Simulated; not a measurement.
# The cost of calculations on C5H5BCl2

C5H5BCl2 (SMILES C#CCC(=C)B(Cl)Cl) has 13 atoms, and is taken here as neutral and with spin multiplicity 1. A run at the r²SCAN-D4/def2-SVP level (145 basis functions) took 0.58 s, on 4 threads of an AMD EPYC 9R45 (Zen 5).

Neighbour distances: B–Cl 1.72 Å, C–C 1.20 to 1.52 Å, B–C 1.56 Å, C–H 1.05 to 1.09 Å. Single points, computed with an electronic-structure code. Each one ran with 4 threads of an AMD EPYC 9R45 (Zen 5).

| Method | Basis | Energy (hartree) | Wall time | Notes |
| --- | --- | --- | --- | --- |
| r²SCAN-D4 | def2-SVP (145 functions) | −1138.14901 | 0.58 s | no search from other starts |
| HF | STO-3G (53 functions) | −1123.43613 | 0.12 s |  |

No ratio is drawn from the two times, since the runs differ in settings.

The r²SCAN-D4/def2-SVP run was launched with `dft run input.yaml --threads 4 --pin off --max-ram 7830MiB --events-out events.jsonl --progress --plain --runs-dir runs`.

Each time is the wall time of a single run on a shared host, where other jobs can slow it. The times of the program are those of a development build of December 2026. Unless noted, its times include a search for a lower state from other starts. The results hold for the settings shown, and need not be converged.
